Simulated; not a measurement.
# Ti12C8O4F2: results and run times by method

The system is a sheet of composition Ti12C8O4F2. A run at the r²SCAN level (26 atoms, 7×7×1 k mesh) needed 35 s, on 8 threads of an AMD EPYC 9R45 (Zen 5). Every run below took under a minute.

Cell: 26 atoms, edges of 6.108, 6.099 and 38.000 Å, angles of 90°, 90° and 119.9°. Single points, run with an electronic-structure code. Settings: a 7×7×1 k mesh; no spin polarisation. Hardware for each run: 8 threads of an AMD EPYC 9R45 (Zen 5).
- PBE (plane waves to 420 eV with PAW): 16 s; no gap
- r²SCAN (plane waves to 500 eV with PAW): 35 s; no gap

No cost ratio is given, since the runs differ in settings.

The r²SCAN run was launched with `dft run input.yaml --threads 8 --pin off --max-ram 24576MiB --backend cpu --events-out ev --progress --plain --runs-dir out`.

Times are wall-clock times, each measured once on a shared host, where other jobs can slow it. The times of the program are those of a development build of December 2026. Results belong to these settings; their convergence is not shown here.
